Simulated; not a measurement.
# CH4CuOSi: results and run times by method

CH4CuOSi (SMILES [CH2][Si+](O)[CuH-]) has 8 atoms, and is taken here as neutral and with spin multiplicity 2. A run at the r²SCAN-D4/def2-SVP level (97 basis functions) needed 4.8 s, on 2 threads of an Arm Neoverse V1. Every run below took under ten seconds.

Neighbour distances include: Cu–Si 1.94 Å, Si–O 1.55 Å, Si–C 1.81 Å, Cu–H 1.86 Å. Single points, computed with an electronic-structure code. Settings: unrestricted. Each run used 2 threads of an Arm Neoverse V1.
- r²SCAN-D4 (def2-SVP, 97 functions; no search from other starts): 4.8 s; energy −2045.12925 hartree
- HF (STO-3G, 41 functions): 6.9 s; energy −2019.52488 hartree

No cost ratio is given, since the runs differ in settings. ⟨S²⟩ of the unrestricted determinant reaches 2.76, against 0.75 for a pure spin state.

The r²SCAN-D4/def2-SVP run was launched with `dft run input.yaml --threads 2 --pin off --max-ram 4350MiB --events-out events.jsonl --progress --plain --runs-dir runs`.

Each time is the wall time of a single run on a shared host, where other jobs can slow it. The times of the program are those of a development build of December 2026. Unless noted, its times include a search for a lower state from other starts. The results hold for the settings shown, and need not be converged.
